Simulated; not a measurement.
# Timings for Be2RhPt: PBE and r²SCAN

The system is a crystal of composition Be2RhPt. A relaxation of cell and atoms at the r²SCAN level (4 atoms, 14×14×14 k mesh) took 43 s, on 1 thread of an Intel Xeon Platinum 8375C (Ice Lake). Every run below took under a minute.

Starting cell: 4 atoms, space group Fm-3m, edges of 3.968 Å, angles of 60°, 11.05 Å³ per atom. Relaxations of cell and atoms, run with an electronic-structure code. Settings: a 14×14×14 k mesh; no spin polarisation.
- PBE (plane waves to 420 eV with PAW): 8.6 s on 1 thread of an AMD EPYC 9R45 (Zen 5); relaxed volume 11.03 Å³/atom, no gap
- r²SCAN (plane waves to 500 eV with PAW): 43 s on 1 thread of an Intel Xeon Platinum 8375C (Ice Lake); relaxed volume 10.85 Å³/atom, no gap

No cost ratio is given, since the runs differ in hardware and settings.

The r²SCAN run was launched with `dft run input.yaml --threads 1 --pin off --max-ram 2560MiB --backend cpu --events-out ev --progress --plain --runs-dir out`.

Times are wall-clock times, each measured once on a shared host, where other jobs can slow it. The program was a development build of December 2026, and later builds may differ in speed. Results belong to these settings; their convergence is not shown here.
